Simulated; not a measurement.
# Timings for C5H5BClF: r²SCAN, CCSD(T) and more

C5H5BClF (SMILES C=C(C)C#CB(F)Cl) has 13 atoms, and is taken here as neutral and with spin multiplicity 1. A run at the CCSD(T)/def2-SVP level (141 basis functions) took 48 s, on 4 threads of an Arm Neoverse N1.

Neighbour distances include: B–Cl 1.77 Å, B–F 1.32 Å, C–C 1.22 to 1.51 Å, B–C 1.51 Å. Single points, run with an electronic-structure code. Hardware for each run: 4 threads of an Arm Neoverse N1.

| Method | Basis | Energy (hartree) | Correlation energy (hartree) | Wall time | Notes |
| --- | --- | --- | --- | --- | --- |
| MP2 | def2-TZVPP (329 functions) | −777.37237 | −1.31373 | 16 s | 12 frozen orbitals |
| CCSD(T) | def2-SVP (141 functions) | −776.67709 | −1.13793 | 48 s | 12 frozen orbitals |

No ratio is drawn from the two times, since the runs differ in settings.

Another geometry was used too. Neighbour distances include: B–Cl 1.72 Å, B–F 1.33 Å, C–C 1.21 to 1.50 Å, B–C 1.50 Å. Single point, run with an electronic-structure code. Settings: def2-SVP (141 functions); no search from other starts. r²SCAN-D4 took 2.8 s on 4 threads of an Arm Neoverse N1. Result: energy −777.88468 hartree.

The CCSD(T)/def2-SVP run was launched with `dft run input.yaml --threads 4 --pin off --max-ram 7830MiB --events-out events.jsonl --progress --plain --runs-dir runs`.

Times are wall-clock times, each measured once on a shared host, where other jobs can slow it. The program was a development build of December 2026, and later builds may differ in speed. Unless noted, its times include a search for a lower state from other starts. Results belong to these settings; their convergence is not shown here.
